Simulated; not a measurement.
# B2SiH at 15 levels of theory: results, times and hardware

B2SiH has 4 atoms, and is taken here with a charge of +1 and with spin multiplicity 1. A run at the CCSD(T)/def2-QZVPP level (214 basis functions) finished in 56 s, on 1 thread of an Arm Neoverse V2. Every run below took under five minutes.

Neighbour distances: B–Si 1.80 to 2.03 Å, B–B 1.56 Å, B–H 1.18 Å. Single points, computed with an electronic-structure code.

| Method | Basis | Energy (hartree) | Correlation energy (hartree) | Wall time | Hardware | Notes |
| --- | --- | --- | --- | --- | --- | --- |
| BLYP | def2-QZVPP (214 functions) | −339.31919 | – | 61 s | 1 thread, Arm Neoverse V2 | unrestricted |
| PBE | def2-QZVPP (214 functions) | −339.10238 | – | 43 s | 1 thread, Arm Neoverse V2 | unrestricted |
| B97M-V | def2-QZVPP (214 functions) | −339.27900 | – | 4.0 min | 1 thread, Arm Neoverse V2 | unrestricted |
| r²SCAN | def2-QZVPP (214 functions) | −339.26510 | – | 2.2 min | 1 thread, Arm Neoverse V2 | unrestricted |
| HF | def2-QZVPP (214 functions) | −338.44337 | – | 63 s | 1 thread, Arm Neoverse V2 | unrestricted |
| B3LYP | def2-QZVPP (214 functions) | −339.35074 | – | 71 s | 1 thread, Arm Neoverse V2 | unrestricted |
| PBE0 | def2-QZVPP (214 functions) | −339.12766 | – | 45 s | 1 thread, Arm Neoverse V2 | unrestricted |
| ωB97M-V | def2-QZVPP (214 functions) | −339.27699 | – | 1.9 min | 1 thread, Arm Neoverse V2 | unrestricted |
| B2PLYP | def2-QZVPP (214 functions) | −339.15317 | – | 2.0 min | 1 thread, Arm Neoverse V2 | 7 frozen orbitals; unrestricted |
| MP2 | cc-pVDZ (51 functions) | −338.59388 | −0.18145 | 7.5 s | 1 thread, Arm Neoverse V1 | 7 frozen orbitals; unrestricted; also forces |
| RPA@PBE | cc-pVDZ (51 functions) | −338.78432 | −0.41188 | 12 s | 1 thread, Arm Neoverse V1 | 7 frozen orbitals; unrestricted |
| MRCISD+Q(8,8) | cc-pVDZ (51 functions) | −338.66927 | – | 8.5 s | 1 thread, Arm Neoverse V1 | frozen core |
| CCSD(T) | def2-QZVPP (214 functions) | −338.75138 | −0.34399 | 56 s | 1 thread, Arm Neoverse V2 | 7 frozen orbitals |
| CCSDT | 6-31G* (51 functions) | −338.64656 | −0.28801 | 7.5 s | 1 thread, Arm Neoverse V1 | 7 frozen orbitals |
| CCSDT(Q) | cc-pVDZ (51 functions) | −338.67113 | −0.29244 | 11 s | 1 thread, Arm Neoverse V1 | 7 frozen orbitals |

On like hardware and at like settings, CCSDT(Q)/cc-pVDZ took about 1.2 times as long as MRCISD+Q(8,8)/cc-pVDZ. No ratio to MRCISD+Q(8,8)/cc-pVDZ is drawn for CCSD(T)/def2-QZVPP or CCSDT/6-31G*, since the runs differ in hardware or settings. ⟨S²⟩ of the unrestricted determinant reaches 1.33, against 0.00 for a pure spin state. The T1 diagnostic reaches 0.063, so coupled cluster is less dependable here than usual.

The CCSD(T)/def2-QZVPP run was launched with `dft run in.yaml --threads 1 --pin off --events-out ev --progress --plain --max-ram 2393MiB`.

Times are wall-clock times, each measured once on a host shared with other jobs, which makes it rough. The program was a development build of December 2026, and later builds may differ in speed. Unless noted, its times include a search for a lower state from other starts. The results hold for the settings shown, and need not be converged.
